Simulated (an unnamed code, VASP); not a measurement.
MoIn2As4: results and run times by method

The system is a crystal of composition MoIn2As4. A relaxation of cell and atoms at the r²SCAN+rVV10 level (7 atoms, 6×6×6 k mesh) took 2.7 min in the unnamed code, on 4 threads of an Arm Neoverse V1.

Starting cell: 7 atoms, space group I-4, edges of 6.751 Å, angles of 131.3°, 131.3° and 71.3°, 24.27 Å³ per atom. Relaxation of cell and atoms, computed with the unnamed code. Settings: plane waves to 500 eV with PAW; a 6×6×6 k mesh; no spin polarisation. r²SCAN+rVV10 took 2.7 min on 4 threads of an Arm Neoverse V1. Result: relaxed volume 25.66 Å³/atom, no gap.

Starting cell: 7 atoms, space group P1, edges of 6.792, 6.824 and 6.833 Å, angles of 132.6°, 131.5° and 70.8°, 24.37 Å³ per atom. Relaxation of cell and atoms, computed with VASP 6.6.1. Settings: plane waves to 500 eV with PAW (As, In_d, Mo_sv); a 4×4×4 k mesh; no spin polarisation; PBEsol. Result: relaxed volume 24.26 Å³/atom, no gap.

The r²SCAN+rVV10 run was launched with:
    dft run input.yaml --threads 4 --pin off --max-ram 4608MiB --backend cpu --events-out ev --progress --plain --runs-dir out

Each time is the wall time of a single run on a shared host, where other jobs can slow it. The times of the unnamed code are those of a development build of December 2026. The results hold for the settings shown, and need not be converged.
